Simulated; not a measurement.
# BSi2H6OCl at 8 levels of theory: results, times and hardware

BSi2H6OCl (SMILES B[Si](O)([SiH3])Cl) has 11 atoms, and is taken here as neutral and with spin multiplicity 1. A run at the CCSD(T)/def2-TZVPP level (272 basis functions) needed 3.2 min, on 4 threads of an Arm Neoverse V2.

Neighbour distances include: Si–Cl 2.16 Å, Si–Si 2.34 Å, Si–O 1.64 Å, B–Si 1.95 Å. Single points, run with an electronic-structure code. Each run used 4 threads of an Arm Neoverse V2.

| Method | Basis | Energy (hartree) | Correlation energy (hartree) | HOMO–LUMO gap (eV) | Dipole (D) | Wall time | Notes |
| --- | --- | --- | --- | --- | --- | --- | --- |
| PBE-D4 | def2-TZVPP (272 functions) | −1142.39146 | – | 4.45 | 2.51 | 3.2 s | also forces |
| r²SCAN-D4 | def2-TZVPP (272 functions) | −1142.86408 | – | 4.99 | 2.58 | 6.5 s | also forces |
| B3LYP-D4 | def2-TZVPP (272 functions) | −1143.08101 | – | 6.12 | 2.63 | 7.0 s | also forces |
| PBE0-D4 | def2-TZVPP (272 functions) | −1142.49341 | – | 6.51 | – | 4.3 s |  |
| ωB97X-V | def2-TZVPP (272 functions) | −1142.80867 | – | 10.86 | – | 11 s |  |
| B2PLYP | def2-TZVPP (272 functions) | −1142.54703 | – | – | – | 7.5 s | 17 frozen orbitals |
| MP2 | def2-QZVPP (504 functions) | −1141.41967 | −0.84740 | – | – | 28 s | 17 frozen orbitals |
| CCSD(T) | def2-TZVPP (272 functions) | −1141.41508 | −0.87829 | – | – | 3.2 min | 17 frozen orbitals |

With matching settings and hardware, r²SCAN-D4/def2-TZVPP took about 2.1 times as long as PBE-D4/def2-TZVPP, and B3LYP-D4/def2-TZVPP about 2.2 times. No ratio to PBE-D4/def2-TZVPP is drawn for the other higher levels, since the runs differ in settings.

The CCSD(T)/def2-TZVPP run was launched with `dft run in.yaml --threads 4 --pin off --events-out ev --progress --plain --max-ram 10444MiB`.

Times are wall-clock times, each measured once on a shared host, where other jobs can slow it. The times of the program are those of a development build of December 2026. Unless noted, its times include a search for a lower state from other starts. Results belong to these settings; their convergence is not shown here.
